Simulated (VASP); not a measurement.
# How long does r²SCAN take for W4C4?

The system is a slab of composition W4C4. A run at the r²SCAN level (8 atoms, 12×12×1 k mesh) took 52 min in VASP, with 1 MPI rank on an AMD EPYC (Zen 5).

Cell: 8 atoms, edges of 2.847, 2.922 and 24.278 Å, angles of 90°. Single points with forces and stress, run with VASP 6.6.1. Settings: plane waves to 520 eV with PAW (C, W_sv); a 12×12×1 k mesh; no spin polarisation. Each run used 1 MPI rank on an AMD EPYC (Zen 5).
- PBE (also fields on a grid): 16 min; no gap, largest force 2.722 eV/Å
- r²SCAN: 52 min; no gap, largest force 2.780 eV/Å

No ratio is drawn from the two times, since the runs differ in settings. The forces show that the atoms are well away from equilibrium. The time of r²SCAN includes a first step with PBE, which took 12 min.

Each step of the r²SCAN run was launched with `mpirun -np 1 vasp_std > vasp.out`.

Times are wall-clock times, each measured once on a host shared with other jobs, which makes it rough. The results hold for the settings shown, and need not be converged.
